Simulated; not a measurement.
# Timings for Al31CO48: PBE, HSE06 and more

The system is a supercell of composition Al31CO48 with a charge of +1 per cell. A run at the HSE06 level (80 atoms, 1×1×1 k mesh) finished in 17 s, on one NVIDIA H100 GPU and 4 threads of an AMD EPYC 7R13 (Zen 3), building on an earlier run. Every run below took under a minute.

Cell: 80 atoms, edges of 10.361 Å, angles of 55.3°, 8.76 Å³ per atom. Single points with forces, run with an electronic-structure code. Settings: no spin polarisation. Each one ran with one NVIDIA H100 GPU and 4 threads of an AMD EPYC 7R13 (Zen 3).
- PBE (plane waves to 420 eV with PAW (an earlier set); 2×2×2 shifted mesh; started from an earlier run; also populations and analysis of states): 14 s; gap 3.78 eV, largest force 0.036 eV/Å
- r²SCAN (plane waves to 500 eV with PAW (an earlier set); 1×1×1 mesh): 4.4 s; gap 4.40 eV, largest force 0.343 eV/Å
- HSE06 (plane waves to 420 eV with PAW (an earlier set); 1×1×1 mesh; started from an earlier run; also populations and analysis of states): 17 s; gap 5.72 eV, largest force 0.768 eV/Å

No ratio to PBE is drawn for r²SCAN or HSE06, since the runs differ in settings.

Times are wall-clock times, each measured once on a host shared with other jobs, which makes it rough. Other jobs may have used the GPU too. The times of the program are those of a development build of December 2026. Gaps lie between the cell's highest filled and lowest empty level on the k mesh. The 1×1×1 mesh is coarse, and a denser one would cost more. Results belong to these settings; their convergence is not shown here.
